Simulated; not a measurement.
# Timings for Pt2SiN4: PBEsol and r²SCAN

The system is a crystal of composition Pt2SiN4. A relaxation of cell and atoms at the r²SCAN+rVV10 level (7 atoms, 10×10×10 k mesh) needed 79 s, on 4 threads of an Arm Neoverse V1.

Starting cell: 7 atoms, space group R-3m, edges of 10.931 Å, angles of 15.1°, 11.07 Å³ per atom. Relaxation of cell and atoms, computed with an electronic-structure code. Settings: plane waves to 500 eV with PAW; a 10×10×10 k mesh; no spin polarisation. r²SCAN+rVV10 took 79 s on 4 threads of an Arm Neoverse V1. Result: relaxed volume 10.93 Å³/atom, no gap.

Starting cell: 7 atoms, space group R-3m, edges of 9.754 Å, angles of 17.2°, 10.09 Å³ per atom. Relaxation of cell and atoms, computed with an electronic-structure code. Settings: plane waves to 420 eV with PAW; an 8×8×8 k mesh; no spin polarisation. PBEsol took 42 s on 4 threads of an Arm Neoverse V1. Result: relaxed volume 11.07 Å³/atom, no gap.

The r²SCAN+rVV10 run was launched with `dft run input.yaml --threads 4 --pin off --max-ram 4608MiB --backend cpu --events-out ev --progress --plain --runs-dir out`.

Times are wall-clock times, each measured once on a shared host, where other jobs can slow it. The times of the program are those of a development build of December 2026. The results hold for the settings shown, and need not be converged.
